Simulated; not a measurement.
# C4H2Cl2Zr at 2 levels of theory: results, times and hardware

C4H2Cl2Zr has 9 atoms, and is taken here with a charge of −1 and with spin multiplicity 2. A run at the PBE0/def2-SVPD level (184 basis functions) took 12 s, on 2 threads of an Arm Neoverse V2.

Neighbour distances: Zr–Cl 2.33 Å, Zr–C 2.16 Å, C–C 1.23 Å, C–H 1.08 Å. Single point, run with an electronic-structure code. Settings: def2-SVPD (184 functions); unrestricted; no search from other starts; core potential. PBE0 took 12 s on 2 threads of an Arm Neoverse V2. Result: energy −1120.27777 hartree.

Another geometry was used too. Neighbour distances: Zr–Cl 2.32 Å, Zr–C 2.16 Å, C–C 1.22 Å, C–H 1.07 Å. Single point with forces, computed with an electronic-structure code. Settings: x2c-TZVPPall (315 functions); unrestricted. B97M-V took 2.1 min on 4 threads of an Arm Neoverse V2. Result: energy −4674.56241 hartree.

The PBE0/def2-SVPD run was launched with `dft run input.yaml --threads 2 --pin off --max-ram 6090MiB --events-out events.jsonl --progress --plain --runs-dir runs`.

Times are wall-clock times, each measured once on a host shared with other jobs, which makes it rough. The times of the program are those of a development build of December 2026. Unless noted, its times include a search for a lower state from other starts. Results belong to these settings; their convergence is not shown here.
